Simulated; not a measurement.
CH3BrSi2 at 2 levels of theory: results, times and hardware

CH3BrSi2 (SMILES C[Si](=[Si])Br) has 7 atoms, and is taken here as neutral and with spin multiplicity 1. A run at the r²SCAN-D4/def2-SVP level (97 basis functions) finished in 6.3 s, on 1 thread of an AMD EPYC (Zen 3). Every run below took under ten seconds.

Neighbour distances: Si–Br 2.42 Å, Si–Si 2.19 Å, Si–C 1.92 Å, C–H 1.09 Å. Single points, computed with an electronic-structure code. Each run used 1 thread of an AMD EPYC (Zen 3).

Method     Basis                    Energy (hartree)  HOMO–LUMO gap (eV)  Wall time  Notes
r²SCAN-D4  def2-SVP (97 functions)  −3192.39485       0.92                6.3 s      no search from other starts
HF         STO-3G (44 functions)    −3154.91493       –                   1.0 s

No cost ratio is given, since the runs differ in settings.

The r²SCAN-D4/def2-SVP run was launched with:
    dft run input.yaml --threads 1 --pin off --max-ram 2610MiB --events-out events.jsonl --progress --plain --runs-dir runs

Each time is the wall time of a single run on a shared host, where other jobs can slow it. The program was a development build of December 2026, and later builds may differ in speed. Unless noted, its times include a search for a lower state from other starts. The results hold for the settings shown, and need not be converged.
